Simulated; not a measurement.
Si2N2H7Cl: results and run times by method

Si2N2H7Cl (SMILES N[SiH2]N[SiH2]Cl) has 12 atoms, and is taken here as neutral and with spin multiplicity 1. A run at the CCSD(T)/def2-TZVPP level (286 basis functions) took 4.6 min, on 4 threads of an Arm Neoverse V1. Every run below took under five minutes.

Neighbour distances: Si–Cl 2.07 Å, Si–N 1.71 to 1.73 Å, Si–H 1.48 to 1.49 Å, N–H 1.01 Å. Single points, run with an electronic-structure code. Hardware for each run: 4 threads of an Arm Neoverse V1.

Method     Basis                       Energy (hartree)  Correlation energy (hartree)  HOMO–LUMO gap (eV)  Dipole (D)  Wall time  Notes
PBE-D4     def2-TZVPP (286 functions)  −1152.50027       –                             5.77                2.05        3.4 s      also forces
r²SCAN-D4  def2-TZVPP (286 functions)  −1152.98377       –                             6.48                2.06        7.0 s      also forces
B3LYP-D4   def2-TZVPP (286 functions)  −1153.20600       –                             7.55                2.00        7.0 s      also forces
PBE0-D4    def2-TZVPP (286 functions)  −1152.60751       –                             8.01                –           4.7 s
ωB97X-V    def2-TZVPP (286 functions)  −1152.93353       –                             12.43               –           11 s
B2PLYP     def2-TZVPP (286 functions)  −1152.66814       –                             –                   –           7.5 s      17 frozen orbitals
MP2        def2-QZVPP (534 functions)  −1151.54721       −0.93059                      –                   –           31 s       17 frozen orbitals
CCSD(T)    def2-TZVPP (286 functions)  −1151.53314       −0.95391                      –                   –           4.6 min    17 frozen orbitals

On like hardware and at like settings, r²SCAN-D4/def2-TZVPP took about 2.1 times as long as PBE-D4/def2-TZVPP, and B3LYP-D4/def2-TZVPP about 2.1 times. No ratio to PBE-D4/def2-TZVPP is drawn for the other higher levels, since the runs differ in settings.

The CCSD(T)/def2-TZVPP run was launched with:
    dft run in.yaml --threads 4 --pin off --events-out ev --progress --plain --max-ram 10444MiB

Times are wall-clock times, each measured once on a host shared with other jobs, which makes it rough. The times of the program are those of a development build of December 2026. Unless noted, its times include a search for a lower state from other starts. Results belong to these settings; their convergence is not shown here.
